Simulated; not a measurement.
# Mg5Se2 at 2 levels of theory: results, times and hardware

The system is a crystal of composition Mg5Se2. A run at the r²SCAN level (7 atoms, 12×12×12 k mesh) finished in 80 s, on 1 thread of an Intel Xeon 6975P-C (Granite Rapids). Every run below took under five minutes.

Cell: 7 atoms, space group R-3m, edges of 14.058 Å, angles of 15.3°, 23.97 Å³ per atom. Single points with forces and stress, run with an electronic-structure code. Settings: a 12×12×12 k mesh; no spin polarisation. Each run used 1 thread of an Intel Xeon 6975P-C (Granite Rapids).

| Method | Basis | Gap (eV) | Pressure (GPa) | Largest force (eV/Å) | Wall time | Notes |
| --- | --- | --- | --- | --- | --- | --- |
| PBE | PAW, 420 eV | none | 0.0 | 0.001 | 3.1 min | also bands on a path, DOS, Bader charges, populations and fields on a grid |
| r²SCAN | PAW, 500 eV | none | −0.9 | 0.135 | 80 s |  |

No ratio is drawn from the two times, since the runs differ in settings.

The r²SCAN run was launched with `dft run input.yaml --threads 1 --pin off --max-ram 2560MiB --backend cpu --events-out ev --progress --plain --runs-dir out`.

Times are wall-clock times, each measured once on a host shared with other jobs, which makes it rough. The program was a development build of December 2026, and later builds may differ in speed. Results belong to these settings; their convergence is not shown here.
